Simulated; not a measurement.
# C2H8Ge at 3 levels of theory: results, times and hardware

C2H8Ge has 11 atoms, and is taken here as neutral and with spin multiplicity 3, which need not be its ground state. A run at the PBE0-D4/def2-TZVP level (158 basis functions) took 20 s, on 4 threads of an Intel Xeon at 2.5 GHz.

Neighbour distances: Ge–C 1.97 Å, Ge–H 1.56 Å, C–H 1.11 Å. Single points, computed with an electronic-structure code. Settings: def2-TZVP (158 functions); unrestricted; no search from other starts. Each run used 4 threads of an Intel Xeon at 2.5 GHz.
- PBE-D4 (started from an earlier run): 13 s; energy −2157.34974 hartree
- r²SCAN-D4 (started from an earlier run): 14 s; energy −2157.71728 hartree
- PBE0-D4: 20 s; energy −2157.41360 hartree

No ratio to PBE-D4 is drawn for r²SCAN-D4 or PBE0-D4, because of different settings or a start from an earlier run.

The PBE0-D4 run was launched with `dft run in.yaml --threads 4 --pin off --events-out ev --progress --plain --max-ram 3916MiB`.

Each time is the wall time of a single run on a shared host, where other jobs can slow it. The program was a development build of December 2026, and later builds may differ in speed. The results hold for the settings shown, and need not be converged.
